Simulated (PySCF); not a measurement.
# Fr2F2: results and run times by method

Fr2F2 has 4 atoms, and is taken here as neutral and with spin multiplicity 1. A run at the M06-L level (108 basis functions) took 5.8 s in PySCF, on 2 threads of an Arm Neoverse V1, building on an earlier run. Every run below took under ten seconds.

Neighbour distances: Fr–Fr 4.18 Å, Fr–F 2.63 Å. Single points with forces, run with PySCF 2.14.0. Settings: Fr CRENBL with ECP78, F def2-SVP (108 functions); density fitting; started from an earlier run. Each run used 2 threads of an Arm Neoverse V1.
- BLYP: 4.2 s; energy −238.03918 hartree, HOMO–LUMO gap 3.86 eV
- M06-L: 5.8 s; energy −238.08083 hartree, HOMO–LUMO gap 4.53 eV
- TPSS: 5.9 s; energy −238.14853 hartree, HOMO–LUMO gap 4.14 eV
- HF: 3.1 s; energy −236.72948 hartree, HOMO–LUMO gap 11.77 eV

No ratio to BLYP is drawn for M06-L or TPSS, because of a start from an earlier run.

The M06-L run was launched with `OMP_NUM_THREADS=2 python run.py`.

Times are wall-clock times, each measured once on a shared host, where other jobs can slow it. The results hold for the settings shown, and need not be converged.
